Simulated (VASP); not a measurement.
# How long does HSE06 take for AuSb2Te4?

The system is a crystal of composition AuSb2Te4. A run at the HSE06 level (7 atoms, 2×2×2 k mesh) needed 7.8 min in VASP, with 1 MPI rank on an Intel Xeon 6975P-C (Granite Rapids). Every run below took under ten minutes.

Cell: 7 atoms, space group I-4, edges of 6.341, 6.341 and 7.607 Å, angles of 65.4°, 65.4° and 90°, 35.30 Å³ per atom. Single points with forces and stress, run with VASP 6.6.1. Settings: no spin polarisation.

| Method | Basis | k mesh | Gap (eV) | Pressure (GPa) | Largest force (eV/Å) | Wall time | Hardware | Notes |
| --- | --- | --- | --- | --- | --- | --- | --- | --- |
| PBE | PAW (Au, Sb, Te), 500 eV | 6×6×6 | none | 8.9 | 2.515 | 4.1 min | 1 MPI rank, AMD EPYC (Zen 5) |  |
| HSE06 | PAW (Au, Sb, Te), 520 eV | 2×2×2 | none | 7.0 | 2.130 | 7.8 min | 1 MPI rank, Intel Xeon 6975P-C (Granite Rapids) | PRECFOCK = Fast; also fields on a grid |

No ratio is drawn from the two times, since the runs differ in hardware and settings. The forces show that the atoms are well away from equilibrium. The time of HSE06 includes a first step with PBE, which took 23 s.

Each step of the HSE06 run was launched with `mpirun -np 1 vasp_std > vasp.out`.

Each time is the wall time of a single run on a shared host, where other jobs can slow it. The 2×2×2 mesh is coarse, and a denser one would cost more. The results hold for the settings shown, and need not be converged.
